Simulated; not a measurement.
# What r²SCAN and CCSD(T) cost for C5H5NOSi

C5H5NOSi (SMILES N#C[SiH]1C=CC=CO1) has 13 atoms, and is taken here as neutral and with spin multiplicity 1. A run at the CCSD(T)/def2-SVP level (141 basis functions) took 21 s, on 4 threads of an Arm Neoverse V2. Every run below took under a minute.

Neighbour distances include: Si–O 1.70 Å, Si–C 1.84 to 1.87 Å, C–O 1.35 Å, C–N 1.16 Å. Single points, computed with an electronic-structure code. Each run used 4 threads of an Arm Neoverse V2.

| Method | Basis | Energy (hartree) | Correlation energy (hartree) | Wall time | Notes |
| --- | --- | --- | --- | --- | --- |
| MP2 | def2-TZVPP (329 functions) | −611.95384 | −1.30095 | 7.5 s | 12 frozen orbitals |
| CCSD(T) | def2-SVP (141 functions) | −611.32474 | −1.15030 | 21 s | 12 frozen orbitals |

No ratio is drawn from the two times, since the runs differ in settings.

Another geometry was used too. Neighbour distances include: Si–O 1.65 Å, Si–C 1.86 to 1.87 Å, C–O 1.34 Å, C–N 1.15 Å. Single point, computed with an electronic-structure code. Settings: def2-SVP (141 functions); no search from other starts. r²SCAN-D4 took 1.7 s on 4 threads of an Arm Neoverse V2. Result: energy −612.46579 hartree.

The CCSD(T)/def2-SVP run was launched with `dft run input.yaml --threads 4 --pin off --max-ram 7830MiB --events-out events.jsonl --progress --plain --runs-dir runs`.

Times are wall-clock times, each measured once on a shared host, where other jobs can slow it. The times of the program are those of a development build of December 2026. Unless noted, its times include a search for a lower state from other starts. Results belong to these settings; their convergence is not shown here.
